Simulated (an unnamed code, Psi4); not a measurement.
# C3HO at 10 levels of theory: results, times and hardware

C3HO has 5 atoms, and is taken here with a charge of −1 and with spin multiplicity 1. A run at the CCSD(T)/def2-TZVPPD level (168 basis functions) took 28 s in the unnamed code, on 2 threads of an Arm Neoverse V1.

Neighbour distances: C–O 1.23 Å, C–C 1.25 to 1.40 Å, C–H 1.12 Å. Single points, computed with the unnamed code. Settings: def2-TZVPPD (168 functions). Each run used 2 threads of an Arm Neoverse V1.

| Method | Energy (hartree) | Correlation energy (hartree) | HOMO–LUMO gap (eV) | Wall time | Notes |
| --- | --- | --- | --- | --- | --- |
| PBE-D4 | −189.92968 | – | – | 1.3 s |  |
| r²SCAN-D4 | −190.04054 | – | – | 3.0 s |  |
| B3LYP-D4 | −190.15835 | – | – | 1.9 s |  |
| PBE0-D4 | −189.92276 | – | 5.44 | 1.6 s |  |
| ωB97M-V | −190.08793 | – | – | 6.0 s |  |
| CCSD(T) | −189.76416 | −0.73186 | – | 28 s | 4 frozen orbitals |

On like hardware and at like settings, r²SCAN-D4 took about 2.3 times as long as PBE-D4, ωB97M-V about 4.6 times and CCSD(T) about 21 times.

Another geometry was used too. Neighbour distances: C–O 1.19 Å, C–C 1.20 to 1.43 Å, C–H 1.11 Å. Single points, run with Psi4 1.11. Settings: def2-SVPD (91 functions).

| Method | Energy (hartree) | Correlation energy (hartree) | HOMO–LUMO gap (eV) | Notes |
| --- | --- | --- | --- | --- |
| HF | −188.81362 | – | 11.02 |  |
| TPSSh | −189.93162 | – | 4.12 |  |
| DSD-PBEP86 | −189.54661 | – | – | 4 frozen orbitals; density fitting for correlation |
| MP2 | −189.38694 | −0.57332 | – | 4 frozen orbitals |

No ratio to HF is drawn for TPSSh, DSD-PBEP86 or MP2, since the runs differ in hardware or settings.

The CCSD(T)/def2-TZVPPD run was launched with `dft run in.yaml --threads 2 --pin off --events-out ev --progress --plain --max-ram 4352MiB`.

Each time is the wall time of a single run on a shared host, where other jobs can slow it. The times of the unnamed code are those of a development build of December 2026. Unless noted, its times include a search for a lower state from other starts. The results hold for the settings shown, and need not be converged.
